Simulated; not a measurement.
# C2H5F3Ge: results and run times by method

C2H5F3Ge (SMILES FC[CH2][GeH]([F])[F]) has 11 atoms, and is taken here as neutral and with spin multiplicity 1. A run at the CCSD(T)/def2-SVP level (127 basis functions) took 1.9 min, on 2 threads of an AMD EPYC (Zen 3).

Neighbour distances include: Ge–F 1.74 Å, Ge–C 1.94 Å, C–F 1.38 Å, C–C 1.51 Å. Single points, computed with an electronic-structure code. Each run used 2 threads of an AMD EPYC (Zen 3).

| Method | Basis | Energy (hartree) | Correlation energy (hartree) | Wall time | Notes |
| --- | --- | --- | --- | --- | --- |
| MP2 | def2-TZVPP (273 functions) | −2453.92540 | −1.34352 | 35 s | 14 frozen orbitals |
| CCSD(T) | def2-SVP (127 functions) | −2452.95894 | −1.11447 | 1.9 min | 14 frozen orbitals |

No cost ratio is given, since the runs differ in settings.

Another geometry was used too. Neighbour distances include: Ge–F 1.74 to 1.75 Å, Ge–C 1.99 Å, C–F 1.38 Å, C–C 1.52 Å. Single point, run with an electronic-structure code. Settings: def2-SVP (127 functions); no search from other starts. r²SCAN-D4 took 8.1 s on 2 threads of an AMD EPYC (Zen 3). Result: energy −2455.08969 hartree.

The CCSD(T)/def2-SVP run was launched with `dft run input.yaml --threads 2 --pin off --max-ram 4350MiB --events-out events.jsonl --progress --plain --runs-dir runs`.

Each time is the wall time of a single run on a host shared with other jobs, which makes it rough. The times of the program are those of a development build of December 2026. Unless noted, its times include a search for a lower state from other starts. Results belong to these settings; their convergence is not shown here.
